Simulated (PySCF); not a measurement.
# The cost of calculations on COP5W

COP5W has 8 atoms, and is taken here with a charge of +1 and with spin multiplicity 1. A run at the B3LYP level (150 basis functions) finished in 25 s in PySCF, on 4 threads of an Intel Xeon at 2.5 GHz (Skylake/Cascade Lake), building on an earlier run. Every run below took under a minute.

Neighbour distances: W–P 2.36 Å, W–C 2.33 Å, P–P 2.21 Å, C–O 1.12 Å. Single points with forces, computed with PySCF 2.14.0. Settings: W def2-SVP with ECP60, P def2-SVP, C def2-SVP, O def2-SVP (150 functions); density fitting; started from an earlier run. Each run used 4 threads of an Intel Xeon at 2.5 GHz (Skylake/Cascade Lake).
- BLYP: 26 s; energy −1886.35597 hartree, HOMO–LUMO gap 1.43 eV
- TPSS: 33 s; energy −1886.54476 hartree, HOMO–LUMO gap 1.60 eV
- r²SCAN: 32 s; energy −1886.25110 hartree, HOMO–LUMO gap 1.73 eV
- B3LYP: 25 s; energy −1886.46171 hartree, HOMO–LUMO gap 2.83 eV

No ratio to BLYP is drawn for TPSS, r²SCAN or B3LYP, because of a start from an earlier run.

The B3LYP run was launched with `OMP_NUM_THREADS=4 python run.py`.

Times are wall-clock times, each measured once on a host shared with other jobs, which makes it rough. Results belong to these settings; their convergence is not shown here.
